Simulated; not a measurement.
IrO3 at 3 levels of theory: results, times and hardware

The system is a crystal of composition IrO3. A run at the HSE06 level (4 atoms, 8×8×8 k mesh) needed 12 min, on 2 threads of an Arm Neoverse V2.

Cell: 4 atoms, space group Pm-3m, edges of 3.775 Å, angles of 90°, 13.45 Å³ per atom. Single points with forces and stress, run with an electronic-structure code.

Method  Basis        k mesh    Gap (eV)  Pressure (GPa)  Net moment (μB)  Wall time  Hardware                         Notes
PBE     PAW, 420 eV  14×14×14  none      0.1             –                17 s       1 thread, AMD EPYC 7571          no spin polarisation
r²SCAN  PAW, 500 eV  12×12×12  none      −5.7            0.00             63 s       1 thread, AMD EPYC 9R45 (Zen 5)  spin-polarised; also bands on a path, DOS, Bader charges, populations and fields on a grid
HSE06   PAW, 420 eV  8×8×8     none      −9.5            1.07             12 min     2 threads, Arm Neoverse V2       spin-polarised; also bands on a path, DOS, populations and fields on a grid

No ratio to PBE is drawn for r²SCAN or HSE06, since the runs differ in hardware and settings.

The HSE06 run was launched with:
    dft run input.yaml --threads 2 --pin off --max-ram 5120MiB --backend cpu --events-out ev --progress --plain --runs-dir out

Times are wall-clock times, each measured once on a host shared with other jobs, which makes it rough. The program was a development build of December 2026, and later builds may differ in speed. With spin, its times can include a search for a lower state. Some runs may not have reached the lowest state. The results hold for the settings shown, and need not be converged.
